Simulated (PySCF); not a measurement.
# What ωB97X-D and HSE06 cost for C11H32O2Si4

C11H32O2Si4 (SMILES COCC([SiH3])CC([SiH3])CC([SiH3])CC([SiH3])COC) has 49 atoms, and is taken here as neutral and with spin multiplicity 1. An NMR calculation at the HSE06/6-31G* level (318 basis functions) needed 4.9 min in PySCF, on 1 thread of an Intel Xeon 6975P-C (Granite Rapids).

Neighbour distances include: Si–C 1.90 to 1.91 Å, C–O 1.40 to 1.41 Å, C–C 1.52 to 1.54 Å, Si–H 1.46 to 1.47 Å. NMR calculations, computed with PySCF 2.14.0 (with in-house routines). Settings: 6-31G* (318 functions); density fitting. Each run used 1 thread of an Intel Xeon 6975P-C (Granite Rapids).
- HSE06: 4.9 min; mean C shielding 152.7 ppm, mean H shielding 29.29 ppm, HOMO–LUMO gap 7.66 eV
- ωB97X-D: 3.7 min; mean C shielding 154.3 ppm, mean H shielding 29.43 ppm, HOMO–LUMO gap 12.09 eV

Each time is the wall time of a single run on a shared host, where other jobs can slow it. Results belong to these settings; their convergence is not shown here.
